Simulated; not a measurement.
# The cost of calculations on InAlNH4F

InAlNH4F has 8 atoms, and is taken here as neutral and with spin multiplicity 1. A run at the CCSD(T)/def2-SVP level (92 basis functions) finished in 6.6 s, on 1 thread of an Intel Xeon 6975P-C (Granite Rapids). Every run below took under ten seconds.

Neighbour distances include: In–Al 3.13 Å, In–F 2.30 Å, Al–F 1.79 Å, Al–N 1.79 Å. Single points, computed with an electronic-structure code. Settings: core potential. Each one ran with 1 thread of an Intel Xeon 6975P-C (Granite Rapids).

| Method | Basis | Energy (hartree) | Correlation energy (hartree) | HOMO–LUMO gap (eV) | Dipole (D) | Wall time | Notes |
| --- | --- | --- | --- | --- | --- | --- | --- |
| PBE0 | def2-TZVPD (212 functions) | −589.50002 | – | 4.38 | 3.75 | 8.1 s | also forces |
| MP2 | def2-TZVPP (210 functions) | −588.39680 | −0.83652 | – | – | 5.4 s | 11 frozen orbitals |
| CCSD(T) | def2-SVP (92 functions) | −587.83009 | −0.55497 | – | – | 6.6 s | 11 frozen orbitals |

No ratio to PBE0/def2-TZVPD is drawn for MP2/def2-TZVPP or CCSD(T)/def2-SVP, since the runs differ in settings.

The CCSD(T)/def2-SVP run was launched with `dft run input.yaml --threads 1 --pin off --max-ram 2610MiB --events-out events.jsonl --progress --plain --runs-dir runs`.

Each time is the wall time of a single run on a shared host, where other jobs can slow it. The times of the program are those of a development build of December 2026. Unless noted, its times include a search for a lower state from other starts. Results belong to these settings; their convergence is not shown here.
